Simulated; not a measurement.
B48N47O: results and run times by method

The system is a supercell of composition B48N47O with a charge of +1 per cell. A run at the HSE06 level (96 atoms, 1×1×1 shifted k mesh) needed 12 s, on one NVIDIA GB200 GPU and 8 threads of an Arm Neoverse V2. Every run below took under a minute.

Cell: 96 atoms, edges of 7.623, 8.802 and 8.407 Å, angles of 90°, 5.88 Å³ per atom. Single point with forces, populations and analysis of states, computed with an electronic-structure code. Settings: plane waves to 420 eV with PAW; a 1×1×1 shifted k mesh; no spin polarisation; symmetry off. HSE06 took 12 s on one NVIDIA GB200 GPU and 8 threads of an Arm Neoverse V2. Result: gap 7.61 eV, largest force 0.044 eV/Å.

Starting cell: 96 atoms, edges of 7.623, 8.802 and 8.407 Å, angles of 90°, 5.88 Å³ per atom. Its atoms' positions may differ from those above. Relaxation of the atoms, run with an electronic-structure code. Further output: populations. Settings: plane waves to 420 eV with PAW; a 1×1×1 shifted k mesh; no spin polarisation; symmetry off. PBEsol took 4.5 s on one NVIDIA GB200 GPU and 8 threads of an Arm Neoverse V2. Result: gap 5.92 eV.

The HSE06 run was launched with:
    dft run in.yaml --threads 8 --pin off --max-ram 118750MiB --runs-dir r --events-out ev --progress --plain --backend cuda --devices 0, --max-vram 170GiB

Times are wall-clock times, each measured once on a shared host, where other jobs can slow it. Other jobs may have used the GPU too. The times of the program are those of a development build of December 2026. Gaps lie between the cell's highest filled and lowest empty level on the k mesh. The 1×1×1 mesh is coarse, and a denser one would cost more. The results hold for the settings shown, and need not be converged.
